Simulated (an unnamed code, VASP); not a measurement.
# Sr3MoP4: results and run times by method

The system is a crystal of composition Sr3MoP4. A relaxation of cell and atoms at the r²SCAN+rVV10 level (8 atoms, 4×4×4 k mesh) needed 40 min in VASP, with 1 MPI rank on an Intel Xeon (Emerald Rapids).

Starting cell: 8 atoms, space group Pm-3m, edges of 5.678 Å, angles of 90°, 22.88 Å³ per atom. Relaxation of cell and atoms, run with VASP 6.6.1. Settings: plane waves to 550 eV with PAW (Mo_sv, P, Sr_sv); a 4×4×4 k mesh; no spin polarisation. r²SCAN+rVV10 took 40 min with 1 MPI rank on an Intel Xeon (Emerald Rapids). Result: relaxed volume 23.82 Å³/atom, no gap.

The time of r²SCAN+rVV10 includes a first relaxation with PBE, which took 6.9 min.

Starting cell: 8 atoms, space group Pm-3m, edges of 6.470 Å, angles of 90°, 33.85 Å³ per atom. Relaxation of cell and atoms, run with the unnamed code. Settings: plane waves to 420 eV with PAW; a 4×4×4 k mesh; no spin polarisation; PBEsol. Result: relaxed volume 22.88 Å³/atom, no gap.

Each step of the r²SCAN+rVV10 run was launched with `mpirun -np 1 vasp_std > vasp.out`.

Each time is the wall time of a single run on a shared host, where other jobs can slow it. The results hold for the settings shown, and need not be converged.
